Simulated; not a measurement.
# The cost of calculations on C4H5NO2Si

C4H5NO2Si (SMILES O=Cc1coc([SiH3])n1) has 13 atoms, and is taken here as neutral and with spin multiplicity 1. A run at the CCSD(T)/def2-SVP level (141 basis functions) needed 19 s, on 2 threads of an Intel Xeon 6975P-C (Granite Rapids). Every run below took under a minute.

Neighbour distances include: Si–C 1.88 Å, C–O 1.21 to 1.39 Å, C–N 1.30 to 1.38 Å, C–C 1.38 to 1.47 Å. Single points, computed with an electronic-structure code. Each one ran with 2 threads of an Intel Xeon 6975P-C (Granite Rapids).
- MP2 (def2-TZVPP, 329 functions; 12 frozen orbitals): 11 s; energy −649.00348 hartree, correlation energy −1.39673 hartree
- CCSD(T) (def2-SVP, 141 functions; 12 frozen orbitals): 19 s; energy −648.30564 hartree, correlation energy −1.21834 hartree

No ratio is drawn from the two times, since the runs differ in settings.

Another geometry was used too. Neighbour distances include: Si–C 1.88 Å, C–O 1.20 to 1.36 Å, C–N 1.29 to 1.37 Å, C–C 1.38 to 1.45 Å. Single point, computed with an electronic-structure code. Settings: def2-SVP (141 functions); no search from other starts. r²SCAN-D4 took 2.1 s on 2 threads of an Intel Xeon 6975P-C (Granite Rapids). Result: energy −649.51375 hartree, HOMO–LUMO gap 3.65 eV.

The CCSD(T)/def2-SVP run was launched with `dft run input.yaml --threads 2 --pin off --max-ram 5220MiB --events-out events.jsonl --progress --plain --runs-dir runs`.

Each time is the wall time of a single run on a shared host, where other jobs can slow it. The times of the program are those of a development build of December 2026. Unless noted, its times include a search for a lower state from other starts. Results belong to these settings; their convergence is not shown here.
